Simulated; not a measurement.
# The cost of calculations on C5H6Si

C5H6Si (SMILES C#CCC#C[SiH3]) has 12 atoms, and is taken here as neutral and with spin multiplicity 1. A run at the CCSD(T)/def2-SVP level (118 basis functions) needed 16 s, on 2 threads of an Arm Neoverse V2. Every run below took under a minute.

Neighbour distances: Si–C 1.83 Å, C–C 1.21 to 1.47 Å, Si–H 1.49 Å, C–H 1.07 to 1.11 Å. Single points, computed with an electronic-structure code. Each run used 2 threads of an Arm Neoverse V2.

| Method | Basis | Energy (hartree) | Correlation energy (hartree) | Wall time | Notes |
| --- | --- | --- | --- | --- | --- |
| MP2 | def2-TZVPP (281 functions) | −482.61546 | −0.88937 | 9.0 s | 10 frozen orbitals |
| CCSD(T) | def2-SVP (118 functions) | −482.22544 | −0.81696 | 16 s | 10 frozen orbitals |

No cost ratio is given, since the runs differ in settings.

Another geometry was used too. Neighbour distances: Si–C 1.84 Å, C–C 1.20 to 1.45 Å, Si–H 1.47 Å, C–H 1.05 to 1.10 Å. Single point, run with an electronic-structure code. Settings: def2-SVP (118 functions); no search from other starts. r²SCAN-D4 took 2.4 s on 2 threads of an Arm Neoverse V2. Result: energy −483.10532 hartree, HOMO–LUMO gap 6.20 eV.

The CCSD(T)/def2-SVP run was launched with `dft run input.yaml --threads 2 --pin off --max-ram 5220MiB --events-out events.jsonl --progress --plain --runs-dir runs`.

Each time is the wall time of a single run on a host shared with other jobs, which makes it rough. The times of the program are those of a development build of December 2026. Unless noted, its times include a search for a lower state from other starts. The results hold for the settings shown, and need not be converged.
